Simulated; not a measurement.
# Pt3: results and run times by method

Pt3 has 3 atoms, and is taken here with a charge of +1 and with spin multiplicity 2. A run at the RPA@PBE/def2-TZVP level (120 basis functions) took 8.5 s, on 4 threads of an AMD EPYC 7R43 (Zen 3), building on an earlier run.

Neighbour distances: Pt–Pt 2.43 to 2.55 Å. Single points, computed with an electronic-structure code. Settings: def2-TZVP (120 functions); unrestricted; core potential; started from an earlier run. Each run used 4 threads of an AMD EPYC 7R43 (Zen 3).

| Method | Energy (hartree) | Correlation energy (hartree) | Wall time | Notes |
| --- | --- | --- | --- | --- |
| BLYP-D4 | −357.71999 | – | 9.5 s | no search from other starts |
| revPBE-D4 | −358.01205 | – | 9.0 s | no search from other starts |
| B97M-V | −357.67697 | – | 25 s | no search from other starts |
| r²SCAN-D4 | −357.88359 | – | 16 s | no search from other starts |
| LC-ωPBE | −357.72335 | – | 9.5 s | no search from other starts |
| PBE0-D4 | −357.69276 | – | 73 s |  |
| B2PLYP | −357.14074 | – | 11 s | no frozen orbitals; no search from other starts |
| RPA@PBE | −356.55698 | −1.72028 | 8.5 s | no frozen orbitals; no search from other starts |

No ratio to BLYP-D4 is drawn for the higher levels, because of different settings or a start from an earlier run. ⟨S²⟩ of the unrestricted determinant reaches 1.80, against 0.75 for a pure spin state.

The RPA@PBE run was launched with `dft run in.yaml --threads 4 --pin off --events-out ev --progress --plain --max-ram 3916MiB`.

Each time is the wall time of a single run on a shared host, where other jobs can slow it. The times of the program are those of a development build of December 2026. Unless noted, its times include a search for a lower state from other starts. Results belong to these settings; their convergence is not shown here.
